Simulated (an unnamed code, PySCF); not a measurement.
How long does CCSD(T) take for C3H9B2N?

C3H9B2N (SMILES BNBCC=C) has 15 atoms, and is taken here as neutral and with spin multiplicity 1. A run at the CCSD(T)/def2-SVP level (129 basis functions) needed 28 s in the unnamed code, on 2 threads of an Intel Xeon at 2.7 GHz.

Neighbour distances include: C–C 1.34 to 1.51 Å, B–N 1.42 to 1.43 Å, B–C 1.59 Å, N–H 1.02 Å. Single points, run with the unnamed code. Hardware for each run: 2 threads of an Intel Xeon at 2.7 GHz.

Method   Basis                       Energy (hartree)  Correlation energy (hartree)  Wall time  Notes
MP2      def2-TZVPP (312 functions)  −223.69730        −0.90526                      16 s       6 frozen orbitals
CCSD(T)  def2-SVP (129 functions)    −223.38525        −0.83778                      28 s       6 frozen orbitals

No cost ratio is given, since the runs differ in settings.

Another geometry was used too. Neighbour distances include: B–N 1.41 to 1.42 Å, C–C 1.32 to 1.49 Å, B–C 1.59 Å, N–H 1.01 Å. NMR calculation with field gradients and fields on a grid, computed with PySCF 2.14.0 (with in-house routines). Settings: pcSseg-1 (147 functions); density fitting; PBE0. Result: mean C shielding 87.3 ppm, mean H shielding 26.63 ppm, HOMO–LUMO gap 5.81 eV.

Another geometry was used too. Neighbour distances include: C–C 1.32 to 1.50 Å, B–N 1.41 Å, B–C 1.59 Å, N–H 1.01 Å. Single point, run with the unnamed code. Settings: def2-SVP (129 functions); no search from other starts. r²SCAN-D4 took 2.8 s on 2 threads of an Intel Xeon at 2.7 GHz. Result: energy −223.90682 hartree.

The CCSD(T)/def2-SVP run was launched with:
    dft run input.yaml --threads 2 --pin off --max-ram 4350MiB --events-out events.jsonl --progress --plain --runs-dir runs

Each time is the wall time of a single run on a host shared with other jobs, which makes it rough. The unnamed code was a development build of December 2026, and later builds may differ in speed. Unless noted, its times include a search for a lower state from other starts. Results belong to these settings; their convergence is not shown here.
